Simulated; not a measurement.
# What r²SCAN and CCSD(T) cost for C5H8OS

C5H8OS (SMILES C=C(S)C1CCO1) has 15 atoms, and is taken here as neutral and with spin multiplicity 1. A run at the CCSD(T)/def2-SVP level (142 basis functions) took 52 s, on 2 threads of an Arm Neoverse V2. Every run below took under a minute.

Neighbour distances include: C–S 1.77 Å, C–O 1.44 to 1.45 Å, C–C 1.34 to 1.55 Å, S–H 1.36 Å. Single points, computed with an electronic-structure code. Hardware for each run: 2 threads of an Arm Neoverse V2.
- MP2 (def2-TZVPP, 340 functions; 11 frozen orbitals): 19 s; energy −667.67468 hartree, correlation energy −1.23847 hartree
- CCSD(T) (def2-SVP, 142 functions; 11 frozen orbitals): 52 s; energy −667.09236 hartree, correlation energy −1.09871 hartree

No cost ratio is given, since the runs differ in settings.

Another geometry was used too. Neighbour distances include: C–S 1.77 Å, C–O 1.43 Å, C–C 1.32 to 1.54 Å, S–H 1.33 Å. Single point, computed with an electronic-structure code. Settings: def2-SVP (142 functions); no search from other starts. r²SCAN-D4 took 3.6 s on 2 threads of an Arm Neoverse V2. Result: energy −668.18837 hartree, HOMO–LUMO gap 5.10 eV.

The CCSD(T)/def2-SVP run was launched with `dft run input.yaml --threads 2 --pin off --max-ram 5220MiB --events-out events.jsonl --progress --plain --runs-dir runs`.

Each time is the wall time of a single run on a shared host, where other jobs can slow it. The times of the program are those of a development build of December 2026. Unless noted, its times include a search for a lower state from other starts. Results belong to these settings; their convergence is not shown here.
